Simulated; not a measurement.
# What PBE and HSE06 cost for CdI2

The system is a crystal of composition CdI2. A run at the HSE06 level (6 atoms, 2×2×4 k mesh) took 89 s, on 4 threads of an Arm Neoverse N1. Every run below took under five minutes.

Cell: 6 atoms, space group P4_2/mnm, edges of 7.310, 7.310 and 4.317 Å, angles of 90°, 38.45 Å³ per atom. Single points with forces and stress, run with an electronic-structure code. Settings: no spin polarisation.

| Method | Basis | k mesh | Gap (eV) | Pressure (GPa) | Largest force (eV/Å) | Wall time | Hardware | Notes |
| --- | --- | --- | --- | --- | --- | --- | --- | --- |
| PBE | PAW, 420 eV | 4×4×6 | 1.02 | 0.8 | 0.010 | 14 s | 2 threads, Arm Neoverse V1 | also bands on a path |
| PBEsol | PAW, 420 eV | 2×2×4 | 0.92 | −1.2 | 0.098 | 5.4 s | 4 threads, Arm Neoverse N1 | also fields on a grid |
| r²SCAN | PAW, 500 eV | 4×4×6 | 1.50 | 0.0 | 0.000 | 25 s | 2 threads, Arm Neoverse V1 |  |
| HSE06 | PAW, 420 eV | 2×2×4 | 1.96 | 0.1 | 0.071 | 89 s | 4 threads, Arm Neoverse N1 | also fields on a grid |

At the same numerical settings on the same kind of machine, HSE06 took about 16 times as long as PBEsol. No ratio to PBEsol is drawn for r²SCAN, since the runs differ in hardware and settings. From PBEsol to HSE06 the gap goes from 0.92 to 1.96 eV.

The HSE06 run was launched with `dft run input.yaml --threads 4 --pin off --max-ram 4608MiB --backend cpu --events-out ev --progress --plain --runs-dir out`.

Times are wall-clock times, each measured once on a host shared with other jobs, which makes it rough. The times of the program are those of a development build of December 2026. Gaps are read on the k mesh, which can miss the band edges. The results hold for the settings shown, and need not be converged.
